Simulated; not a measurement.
# What PBE and B3LYP cost for C2H6CuN2O2

C2H6CuN2O2 has 13 atoms, and is taken here with a charge of −1 and with spin multiplicity 3, which need not be its ground state. A run at the B3LYP-D4/def2-TZVPD level (330 basis functions) took 38 s, on 4 threads of an Arm Neoverse V1, building on an earlier run. Every run below took under a minute.

Neighbour distances include: Cu–O 1.82 Å, Cu–N 1.95 Å, C–N 1.31 Å, C–C 1.44 Å. Single points, computed with an electronic-structure code. Settings: def2-TZVPD (330 functions); unrestricted; no search from other starts. Each one ran with 4 threads of an Arm Neoverse V1.
- PBE-D4 (started from an earlier run): 14 s; energy −1979.87487 hartree
- B3LYP-D4 (started from an earlier run): 38 s; energy −1980.55500 hartree
- PBE0-D4: 32 s; energy −1979.86334 hartree

No ratio to PBE-D4 is drawn for B3LYP-D4 or PBE0-D4, because of different settings or a start from an earlier run. The highest filled level lies above zero in at least one run, where the extra charge is then held only by the finite basis.

The B3LYP-D4 run was launched with `dft run in.yaml --threads 4 --pin off --events-out ev --progress --plain --max-ram 4787MiB`.

Each time is the wall time of a single run on a host shared with other jobs, which makes it rough. The program was a development build of December 2026, and later builds may differ in speed. Results belong to these settings; their convergence is not shown here.
